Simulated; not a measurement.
# How long does r²SCAN take for C2H9ClSi2?

C2H9ClSi2 (SMILES CC([SiH3])[SiH2]Cl) has 14 atoms, and is taken here as neutral and with spin multiplicity 1. A run at the r²SCAN-D4/def2-SVP level (127 basis functions) took 3.3 s, on 2 threads of an Arm Neoverse V1. Every run below took under ten seconds.

Neighbour distances include: Si–Cl 2.02 Å, Si–C 1.90 to 1.91 Å, C–C 1.53 Å, Si–H 1.46 to 1.47 Å. Single points, computed with an electronic-structure code. Hardware for each run: 2 threads of an Arm Neoverse V1.

| Method | Basis | Energy (hartree) | Wall time | Notes |
| --- | --- | --- | --- | --- |
| r²SCAN-D4 | def2-SVP (127 functions) | −1120.34083 | 3.3 s | no search from other starts |
| HF | STO-3G (46 functions) | −1105.92284 | 0.26 s |  |

No cost ratio is given, since the runs differ in settings.

The r²SCAN-D4/def2-SVP run was launched with `dft run input.yaml --threads 2 --pin off --max-ram 4350MiB --events-out events.jsonl --progress --plain --runs-dir runs`.

Each time is the wall time of a single run on a host shared with other jobs, which makes it rough. The times of the program are those of a development build of December 2026. Unless noted, its times include a search for a lower state from other starts. Results belong to these settings; their convergence is not shown here.
